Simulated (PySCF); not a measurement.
[The picture that belongs here is missing.]

H$_{4}$O$_{2}$, SMILES `O.O`. Molecular graph of the electron density (QTAIM): bond paths, bond critical points (magenta), ring points (cyan, if any); weak paths are dashed.

Method: HF/6-311+G**; geometry: GFN2-xTB; program: PySCF.

Geometry (Å), atoms numbered from 1:

```
O1       1.4635    0.0026   -0.1204
H2       1.9134   -0.0162    0.7255
H3       0.5149   -0.0011    0.0770
O4      -1.3625   -0.0023    0.1178
H5      -1.6181   -0.7655   -0.4053
H6      -1.6180    0.7801   -0.3766
```

> How many critical points of each kind are there, and does the count close?

6 nuclei, 5 bond, 0 ring and 0 cage critical points: 6 − 5 + 0 − 0 = 1, as the Poincaré–Hopf relation requires.

> Tabulate density, Laplacian, ellipticity and energy density at the bond critical points (atomic units).

```tsv
bond	length (Å)	ρ	∇²ρ	ε	H
O1–H2	0.958	0.372	−2.67	0.02	−0.738
O4–H5 (×2)	0.960	0.368	−2.70	0.02	−0.738
O1–H3	0.969	0.357	−2.64	0.02	−0.721
H3–O4	1.878	0.026	+0.11	0.02	+0.003
```

> What kind of interaction is H3–O4?

Closed-shell (ionic, hydrogen-bonded or van der Waals): ρ = 0.026, ∇²ρ = +0.11, H = +0.003 a.u.

> Are there bond paths between atoms that aren't covalently bonded?

Yes: H3–O4 (1.88 Å, ρ = 0.026).
